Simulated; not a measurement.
# The cost of calculations on SnSiH3F3

SnSiH3F3 (SMILES F[Si](F)(F)[SnH3]) has 8 atoms, and is taken here as neutral and with spin multiplicity 1. A run at the CCSD(T)/def2-TZVPP level (227 basis functions) needed 3.6 min, on 4 threads of an Arm Neoverse V2. Every run below took under five minutes.

Neighbour distances: Sn–Si 2.55 Å, Si–F 1.58 Å, Sn–H 1.70 Å. Single points, run with an electronic-structure code. Settings: core potential. Each one ran with 4 threads of an Arm Neoverse V2.

| Method | Basis | Energy (hartree) | Correlation energy (hartree) | HOMO–LUMO gap (eV) | Dipole (D) | Wall time | Notes |
| --- | --- | --- | --- | --- | --- | --- | --- |
| LDA | def2-TZVPP (227 functions) | −802.05402 | – | 6.52 | – | 1.1 s |  |
| BLYP-D4 | def2-TZVPP (227 functions) | −805.39522 | – | 6.59 | – | 2.0 s |  |
| B97M-V | def2-TZVPP (227 functions) | −805.28972 | – | 7.04 | – | 7.0 s |  |
| r²SCAN-D4 | def2-TZVPP (227 functions) | −805.40209 | – | 7.13 | 1.93 | 4.3 s | also forces |
| BHLYP-D4 | def2-TZVPP (227 functions) | −805.30125 | – | 10.52 | – | 2.9 s |  |
| HSE06-D4 | def2-TZVPP (227 functions) | −805.04621 | – | 7.81 | – | 3.1 s |  |
| PBE0-D4 | def2-TZVPP (227 functions) | −805.06698 | – | 8.58 | – | 3.1 s |  |
| B2PLYP | def2-TZVPP (227 functions) | −804.98210 | – | – | – | 5.5 s | 12 frozen orbitals |
| MP2 | def2-QZVPP (413 functions) | −804.21079 | −1.48863 | – | – | 16 s | 12 frozen orbitals |
| RPA@PBE | def2-TZVPP (227 functions) | −804.41172 | −1.79360 | – | – | 5.5 s | 12 frozen orbitals |
| CCSD(T) | def2-TZVPP (227 functions) | −803.93697 | −1.24104 | – | – | 3.6 min | 12 frozen orbitals |

With matching settings and hardware, B2PLYP/def2-TZVPP took about 5.2 times as long as LDA/def2-TZVPP, RPA@PBE/def2-TZVPP about 5.2 times and CCSD(T)/def2-TZVPP about 210 times. No ratio to LDA/def2-TZVPP is drawn for r²SCAN-D4/def2-TZVPP or MP2/def2-QZVPP, since the runs differ in settings.

The CCSD(T)/def2-TZVPP run was launched with `dft run in.yaml --threads 4 --pin off --events-out ev --progress --plain --max-ram 10444MiB`.

Times are wall-clock times, each measured once on a shared host, where other jobs can slow it. The program was a development build of December 2026, and later builds may differ in speed. Unless noted, its times include a search for a lower state from other starts. The results hold for the settings shown, and need not be converged.
